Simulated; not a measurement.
# Timings for TiCu16Ga15Se32: PBEsol and r²SCAN

The system is a supercell of composition TiCu16Ga15Se32. A run at the r²SCAN level (64 atoms, 1×1×1 shifted k mesh) needed 19 s, on one NVIDIA H100 GPU and 4 threads of an AMD EPYC 7R13 (Zen 3). Every run below took under a minute.

Cell: 64 atoms, edges of 11.140, 11.140 and 11.071 Å, angles of 90°, 21.47 Å³ per atom. Single point with forces, populations and analysis of states, run with an electronic-structure code. Settings: plane waves to 500 eV with PAW; a 1×1×1 shifted k mesh; spin-polarised; symmetry off. r²SCAN took 19 s on one NVIDIA H100 GPU and 4 threads of an AMD EPYC 7R13 (Zen 3). Result: gap 0.74 eV, largest force 0.280 eV/Å, net moment 1.00 μB.

Starting cell: 64 atoms, edges of 11.140, 11.140 and 11.071 Å, angles of 90°, 21.47 Å³ per atom. Its atoms' positions may differ from those above. Relaxation of the atoms, computed with an electronic-structure code. Further output: populations. Settings: plane waves to 420 eV with PAW; a 1×1×1 shifted k mesh; spin-polarised; symmetry off. PBEsol took 18 s on one NVIDIA H100 GPU and 4 threads of an AMD EPYC 7R13 (Zen 3). Result: gap 0.29 eV, net moment 1.00 μB.

The r²SCAN run was launched with `dft run in.yaml --threads 4 --pin off --max-ram 42750MiB --runs-dir r --events-out ev --progress --plain --backend cuda --devices 0, --max-vram 37GiB`.

Times are wall-clock times, each measured once on a host shared with other jobs, which makes it rough. Other jobs may have used the GPU too. The times of the program are those of a development build of December 2026. With spin, its times can include a search for a lower state. Gaps lie between the cell's highest filled and lowest empty level on the k mesh. Results belong to these settings; their convergence is not shown here.
